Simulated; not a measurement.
# How long does HSE06 take for Ta7GaO19?

The system is a supercell of composition Ta7GaO19. A run at the HSE06 level (27 atoms, 1×1×1 shifted k mesh) took 48 s, on 8 threads of an Arm Neoverse V1, building on an earlier run. Every run below took under a minute.

Cell: 27 atoms, edges of 12.505, 6.727 and 13.272 Å, angles of 68.6°, 30.1° and 81.3°, 18.07 Å³ per atom. Single points with forces, run with an electronic-structure code. Settings: a 1×1×1 shifted k mesh; no spin polarisation.

| Method | Basis | Gap (eV) | Largest force (eV/Å) | Wall time | Hardware | Notes |
| --- | --- | --- | --- | --- | --- | --- |
| PBEsol | PAW (an earlier set), 550 eV | 3.30 | 0.017 | 5.8 s | 8 threads, Arm Neoverse V1 |  |
| r²SCAN | PAW (an earlier set), 500 eV | 3.77 | 0.166 | 7.3 s | 8 threads, Arm Neoverse V1 |  |
| HSE06 | PAW (an earlier set), 420 eV | 4.85 | 0.376 | 48 s | 8 threads, Arm Neoverse V1 | started from an earlier run; also populations and analysis of states |
| HSE06 | PAW (an earlier set), 420 eV | 4.85 | 0.376 | 11 s | 1 × NVIDIA H100 + 2 threads, AMD EPYC 7R13 (Zen 3) | started from an earlier run; also populations and analysis of states |

No ratio to PBEsol is drawn for r²SCAN, HSE06 (CPU) or HSE06 (GPU), since the runs differ in hardware or settings.

The HSE06 (CPU) run was launched with `dft run input.yaml --threads 8 --pin off --max-ram 19783MiB --backend cpu --events-out ev --progress --plain --runs-dir out`.

Times are wall-clock times, each measured once on a host shared with other jobs, which makes it rough. Other jobs may have used the GPU too. The times of the program are those of a development build of December 2026. Gaps lie between the cell's highest filled and lowest empty level on the k mesh. The 1×1×1 mesh is coarse, and a denser one would cost more. Results belong to these settings; their convergence is not shown here.
